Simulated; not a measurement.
# The cost of calculations on Cd3Cl4

Cd3Cl4 has 7 atoms, and is taken here with a charge of +1 and with spin multiplicity 2. A run at the RPA@PBE/def2-TZVP level (268 basis functions) took 28 s, on 4 threads of an AMD EPYC 7R43 (Zen 3), building on an earlier run. Every run below took under a minute.

Neighbour distances: Cd–Cd 3.20 Å, Cd–Cl 2.42 to 2.68 Å. Single points, computed with an electronic-structure code. Settings: unrestricted; no search from other starts. Each one ran with 4 threads of an AMD EPYC 7R43 (Zen 3).

| Method | Basis | Energy (hartree) | Correlation energy (hartree) | Wall time | Notes |
| --- | --- | --- | --- | --- | --- |
| LDA | def2-TZVP (268 functions) | −2337.29072 | – | 7.5 s | core potential; started from an earlier run |
| PBE-D4 | def2-TZVP (268 functions) | −2343.37985 | – | 13 s | core potential; started from an earlier run; also forces |
| r²SCAN-D4 | def2-TZVP (268 functions) | −2344.17240 | – | 26 s | core potential; started from an earlier run |
| HF | STO-3G (117 functions) | −18053.45892 | – | 7.0 s |  |
| HSE06-D4 | def2-TZVP (268 functions) | −2343.46736 | – | 22 s | core potential; started from an earlier run |
| PBE0-D4 | def2-TZVP (268 functions) | −2343.50074 | – | 26 s | core potential; started from an earlier run |
| MP2 | def2-TZVP (268 functions) | −2340.86450 | −2.19798 | 22 s | 20 frozen orbitals; core potential; started from an earlier run |
| RPA@PBE | def2-TZVP (268 functions) | −2341.65955 | −3.13034 | 28 s | 20 frozen orbitals; core potential; started from an earlier run |

No ratio to PBE-D4/def2-TZVP is drawn for the higher levels, since the runs differ in settings.

The RPA@PBE/def2-TZVP run was launched with `dft run in.yaml --threads 4 --pin off --events-out ev --progress --plain --max-ram 4787MiB`.

Each time is the wall time of a single run on a shared host, where other jobs can slow it. The times of the program are those of a development build of December 2026. The results hold for the settings shown, and need not be converged.
